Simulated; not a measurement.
# C5H2FNO2 at 2 levels of theory: results, times and hardware

C5H2FNO2 (SMILES N#Cc1c(F)coc1O) has 11 atoms, and is taken here as neutral and with spin multiplicity 1. A run at the r²SCAN-D4/def2-SVP level (136 basis functions) took 1.8 s, on 4 threads of an Arm Neoverse V2. Every run below took under ten seconds.

Neighbour distances include: C–F 1.33 Å, C–O 1.33 to 1.36 Å, C–N 1.15 Å, C–C 1.35 to 1.43 Å. Single points, run with an electronic-structure code. Each one ran with 4 threads of an Arm Neoverse V2.

| Method | Basis | Energy (hartree) | Wall time | Notes |
| --- | --- | --- | --- | --- |
| r²SCAN-D4 | def2-SVP (136 functions) | −496.09426 | 1.8 s | no search from other starts |
| HF | STO-3G (47 functions) | −487.59600 | 0.18 s |  |

No cost ratio is given, since the runs differ in settings.

The r²SCAN-D4/def2-SVP run was launched with `dft run input.yaml --threads 4 --pin off --max-ram 7830MiB --events-out events.jsonl --progress --plain --runs-dir runs`.

Times are wall-clock times, each measured once on a host shared with other jobs, which makes it rough. The program was a development build of December 2026, and later builds may differ in speed. Unless noted, its times include a search for a lower state from other starts. Results belong to these settings; their convergence is not shown here.
